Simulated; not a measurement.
# Timings for CH8O2Si2: LDA, CCSD(T) and more

CH8O2Si2 (SMILES OCO[SiH2][SiH3]) has 13 atoms, and is taken here as neutral and with spin multiplicity 1. A run at the CCSD(T)/def2-TZVPP level (289 basis functions) took 4.8 min, on 4 threads of an Arm Neoverse V1. Every run below took under five minutes.

Neighbour distances include: Si–Si 2.35 Å, Si–O 1.65 Å, C–O 1.38 to 1.41 Å, Si–H 1.48 to 1.49 Å. Single points, computed with an electronic-structure code. Each one ran with 4 threads of an Arm Neoverse V1.

| Method | Basis | Energy (hartree) | Correlation energy (hartree) | HOMO–LUMO gap (eV) | Dipole (D) | Wall time | Notes |
| --- | --- | --- | --- | --- | --- | --- | --- |
| LDA | def2-TZVPP (289 functions) | −768.66044 | – | 5.11 | – | 1.7 s |  |
| revPBE-D4 | def2-TZVPP (289 functions) | −772.31076 | – | 5.31 | – | 2.6 s |  |
| B97M-V | def2-TZVPP (289 functions) | −772.27462 | – | 5.77 | – | 13 s |  |
| r²SCAN-D4 | def2-TZVPP (289 functions) | −772.31782 | – | 5.83 | 1.32 | 6.0 s | also forces |
| HSE06-D4 | def2-TZVPP (289 functions) | −771.99725 | – | 6.66 | – | 4.4 s |  |
| LC-ωPBE | def2-TZVPP (289 functions) | −772.17912 | – | 12.24 | – | 3.4 s |  |
| PBE0-D4 | def2-TZVPP (289 functions) | −772.02058 | – | 7.43 | – | 4.1 s |  |
| B2PLYP | def2-TZVPP (289 functions) | −772.08900 | – | – | – | 7.5 s | 13 frozen orbitals |
| MP2 | def2-QZVPP (551 functions) | −771.23869 | −0.96653 | – | – | 33 s | 13 frozen orbitals |
| RPA@PBE | def2-TZVPP (289 functions) | −771.69173 | −1.51896 | – | – | 7.5 s | 13 frozen orbitals |
| CCSD(T) | def2-TZVPP (289 functions) | −771.23163 | −0.98692 | – | – | 4.8 min | 13 frozen orbitals |

On like hardware and at like settings, B2PLYP/def2-TZVPP took about 4.4 times as long as LDA/def2-TZVPP, RPA@PBE/def2-TZVPP about 4.4 times and CCSD(T)/def2-TZVPP about 170 times. No ratio to LDA/def2-TZVPP is drawn for r²SCAN-D4/def2-TZVPP or MP2/def2-QZVPP, since the runs differ in settings.

The CCSD(T)/def2-TZVPP run was launched with `dft run in.yaml --threads 4 --pin off --events-out ev --progress --plain --max-ram 10444MiB`.

Times are wall-clock times, each measured once on a shared host, where other jobs can slow it. The program was a development build of December 2026, and later builds may differ in speed. Unless noted, its times include a search for a lower state from other starts. Results belong to these settings; their convergence is not shown here.
